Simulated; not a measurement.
# The cost of calculations on AgCuO2

The system is a crystal of composition AgCuO2. A relaxation of cell and atoms at the r²SCAN level (8 atoms, 12×12×3 k mesh) finished in 1.7 min, on 2 threads of an Arm Neoverse V1.

Starting cell: 8 atoms, space group P6_3/mmc, edges of 3.039, 3.039 and 12.395 Å, angles of 90°, 90° and 120°, 12.39 Å³ per atom. Relaxations of cell and atoms, computed with an electronic-structure code. Settings: a 12×12×3 k mesh; no spin polarisation. Each run used 2 threads of an Arm Neoverse V1.

| Method | Basis | Relaxed volume (Å³/atom) | Gap (eV) | Wall time |
| --- | --- | --- | --- | --- |
| LDA | PAW (an earlier set), 420 eV | 11.14 | none | 70 s |
| PBE | PAW (an earlier set), 420 eV | 12.25 | none | 47 s |
| r²SCAN | PAW (an earlier set), 500 eV | 11.74 | none | 1.7 min |

No ratio to PBE is drawn for r²SCAN, since the runs differ in settings.

The r²SCAN run was launched with `dft run input.yaml --threads 2 --pin off --max-ram 5632MiB --backend cpu --events-out ev --progress --plain --runs-dir out`.

Times are wall-clock times, each measured once on a shared host, where other jobs can slow it. The program was a development build of December 2026, and later builds may differ in speed. The results hold for the settings shown, and need not be converged.
